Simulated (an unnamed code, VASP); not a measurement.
# In2Ga2Sb2As2 at 3 levels of theory: results, times and hardware

The system is an interface cell of composition In2Ga2Sb2As2. A run at the HSE06 level (8 atoms, 4×4×1 k mesh) finished in 28 s in the unnamed code, on one NVIDIA H100 GPU and 2 threads of an AMD EPYC 7R13 (Zen 3).

Cell: 8 atoms, edges of 4.323, 4.323 and 12.177 Å, angles of 90°. Single points with forces, populations and analysis of states, computed with the unnamed code. Settings: a 4×4×1 k mesh; no spin polarisation. Each one ran with one NVIDIA H100 GPU and 2 threads of an AMD EPYC 7R13 (Zen 3).

| Method | Basis | Gap (eV) | Largest force (eV/Å) | Wall time |
| --- | --- | --- | --- | --- |
| r²SCAN | PAW, 500 eV | 0.02 | 0.057 | 9.9 s |
| HSE06 | PAW, 420 eV | 0.33 | 0.061 | 28 s |

No ratio is drawn from the two times, since the runs differ in settings.

Another structure of this composition: 8 atoms, edges of 4.304, 6.087 and 8.633 Å, angles of 90°. Single points with forces and stress, computed with VASP 6.6.1. Settings: no spin polarisation. Each one ran with 1 MPI rank on an Intel Xeon.

| Method | Basis | k mesh | Gap (eV) | Largest force (eV/Å) | Notes |
| --- | --- | --- | --- | --- | --- |
| PBEsol | PAW (As, Ga_d, In_d, Sb), 400 eV | 6×4×3 | 0.07 | 0.009 | also fields on a grid |
| r²SCAN | PAW (As, Ga_d, In_d, Sb), 440 eV | 4×3×2 | 0.25 | 0.047 |  |

The HSE06 run was launched with `dft run in.yaml --threads 2 --pin off --max-ram 30400MiB --runs-dir r --events-out ev --progress --plain --backend cuda --devices 0, --max-vram 18GiB`.

Times are wall-clock times, each measured once on a host shared with other jobs, which makes it rough. Other jobs may have used the GPU too. The unnamed code was a development build of December 2026, and later builds may differ in speed. Gaps lie between the cell's highest filled and lowest empty level on the k mesh. Results belong to these settings; their convergence is not shown here.
